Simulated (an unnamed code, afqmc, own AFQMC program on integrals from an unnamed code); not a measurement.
# What PBE and CCSDTQ cost for AlGeH

AlGeH has 3 atoms, and is taken here as neutral and with spin multiplicity 5, which need not be its ground state. A run at the CCSDTQ/cc-pVDZ level (50 basis functions) took 11 s in the unnamed code, on one NVIDIA H100 GPU and 1 thread of an AMD EPYC 7R13 (Zen 3).

Neighbour distances: Al–Ge 2.39 Å, Al–H 1.60 Å. Single points, computed with the unnamed code.

| Method | Basis | Energy (hartree) | Correlation energy (hartree) | Wall time | Hardware | Notes |
| --- | --- | --- | --- | --- | --- | --- |
| PBE | cc-pVDZ (50 functions) | −2319.37400 | – | 5.5 s | 1 thread, Arm Neoverse V1 | unrestricted |
| B97M-V | cc-pVDZ (50 functions) | −2319.36788 | – | 33 s | 1 thread, Arm Neoverse V1 | unrestricted |
| r²SCAN | cc-pVDZ (50 functions) | −2319.78953 | – | 8.5 s | 1 thread, AMD EPYC 7R13 (Zen 3) | unrestricted |
| HF | cc-pVDZ (50 functions) | −2317.70567 | – | 2.1 s | 1 thread, Arm Neoverse V1 | unrestricted |
| B3LYP | cc-pVDZ (50 functions) | −2319.88485 | – | 9.5 s | 1 thread, Arm Neoverse V1 | unrestricted |
| r²SCAN0 | cc-pVDZ (50 functions) | −2319.76849 | – | 22 s | 1 thread, Arm Neoverse V1 | unrestricted |
| ωB97M-V | cc-pVDZ (50 functions) | −2319.68212 | – | 20 s | 1 thread, AMD EPYC 7R13 (Zen 3) | unrestricted |
| B2PLYP | cc-pVDZ (50 functions) | −2319.27983 | – | 6.0 s | 1 thread, Arm Neoverse V1 | 19 frozen orbitals; unrestricted |
| MP2 | 6-31G (44 functions) | −2317.57037 | −0.20010 | 1.1 s | 1 thread, Arm Neoverse V1 | 14 frozen orbitals; restricted open-shell; no search from other starts; also forces |
| RPA@PBE | cc-pVDZ (50 functions) | −2317.89697 | −0.21952 | 8.0 s | 1 thread, Arm Neoverse V1 | 19 frozen orbitals; unrestricted |
| SC-NEVPT2(4,6) | cc-pVDZ (50 functions) | −2317.79667 | – | 9.0 s | 1 thread, Arm Neoverse V1 | frozen core; restricted open-shell; also forces |
| CCSD(T) | cc-pVDZ (50 functions) | −2317.82758 | −0.12192 | 8.5 s | 1 thread, Arm Neoverse V1 | 19 frozen orbitals; unrestricted; also forces |
| CCSD(T) | def2-TZVPP (104 functions) | −2317.88620 | −0.14552 | 3.0 s | 1 × NVIDIA H100 + 1 thread, AMD EPYC 7R13 (Zen 3) | 19 frozen orbitals; unrestricted |
| CCSDT(Q) | cc-pVDZ (50 functions) | −2317.82899 | −0.12332 | 12 s | 1 thread, Arm Neoverse V1 | 19 frozen orbitals; unrestricted |
| CCSDTQ | cc-pVDZ (50 functions) | −2317.82903 | −0.12336 | 11 s | 1 × NVIDIA H100 + 1 thread, AMD EPYC 7R13 (Zen 3) | 19 frozen orbitals; unrestricted |

No ratio to PBE/cc-pVDZ is drawn for the higher levels, because of different hardware or settings or searches for a lower state. CCSDTQ/cc-pVDZ lies 1.45 millihartree below CCSD(T)/cc-pVDZ.

The geometry is the same as above. Single point, computed with afqmc (an in-house AFQMC program). Settings: cc-pVDZ (50 functions); unrestricted; 8 correlated electrons; integrals made beforehand. AFQMC/CISD (phaseless, with the CISD trial state; statistical error 0.08 millihartree) result: energy −2317.82849 hartree.

The CCSDTQ/cc-pVDZ run was launched with `dft run in.yaml --threads 1 --pin off --events-out ev --progress --plain --max-ram 24576MiB --backend cuda --devices 0, --max-vram 18GiB`.

Times are wall-clock times, each measured once on a shared host, where other jobs can slow it. Other jobs may have used the GPU too. The unnamed code was a development build of December 2026, and later builds may differ in speed. Unless noted, its times include a search for a lower state from other starts. Results belong to these settings; their convergence is not shown here.
